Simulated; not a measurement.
# What PBE and CCSD(T) cost for AlSiH7SO

AlSiH7SO has 11 atoms, and is taken here as neutral and with spin multiplicity 1. A run at the CCSD(T)/def2-TZVPP level (255 basis functions) needed 4.1 min, on 4 threads of an AMD EPYC. Every run below took under five minutes.

Neighbour distances include: Al–S 2.56 Å, Si–O 1.61 Å, Al–O 1.71 Å, S–H 1.34 Å. The geometry need not be a minimum. Single points, run with an electronic-structure code. Hardware for each run: 4 threads of an AMD EPYC.

| Method | Basis | Energy (hartree) | Correlation energy (hartree) | HOMO–LUMO gap (eV) | Wall time | Notes |
| --- | --- | --- | --- | --- | --- | --- |
| LDA | def2-TZVPP (255 functions) | −1005.50796 | – | – | 6.5 s |  |
| PBE-D4 | def2-TZVPP (255 functions) | −1009.14899 | – | – | 7.5 s |  |
| B97M-V | def2-TZVPP (255 functions) | −1009.45322 | – | – | 31 s |  |
| r²SCAN-D4 | def2-TZVPP (255 functions) | −1009.58343 | – | – | 18 s |  |
| HF | STO-3G (39 functions) | −995.73536 | – | – | 1.0 s |  |
| B3LYP-D4 | def2-TZVPP (255 functions) | −1009.78969 | – | – | 13 s |  |
| PBE0-D4 | def2-TZVPP (255 functions) | −1009.24198 | – | 6.99 | 15 s |  |
| ωB97M-V | def2-TZVPP (255 functions) | −1009.60117 | – | – | 26 s |  |
| B2PLYP | def2-TZVPP (255 functions) | −1009.28542 | – | – | 22 s | 16 frozen orbitals |
| MP2 | def2-QZVPP (477 functions) | −1008.21902 | −0.69556 | – | 64 s | 16 frozen orbitals |
| RPA@PBE | def2-TZVPP (255 functions) | −1008.57649 | −1.14622 | – | 22 s | 16 frozen orbitals |
| CCSD(T) | def2-TZVPP (255 functions) | −1008.21810 | −0.72716 | – | 4.1 min | 16 frozen orbitals |

With matching settings and hardware, ωB97M-V/def2-TZVPP took about 3.5 times as long as PBE-D4/def2-TZVPP, B2PLYP/def2-TZVPP about 2.9 times and CCSD(T)/def2-TZVPP about 33 times. No ratio to PBE-D4/def2-TZVPP is drawn for some of the others, because of different settings or possibly different loads on the hosts.

The CCSD(T)/def2-TZVPP run was launched with `dft run in.yaml --threads 4 --pin off --events-out ev --progress --plain --max-ram 9574MiB`.

Times are wall-clock times, each measured once on a shared host, where other jobs can slow it. The times of the program are those of a development build of December 2026. Unless noted, its times include a search for a lower state from other starts. The results hold for the settings shown, and need not be converged.
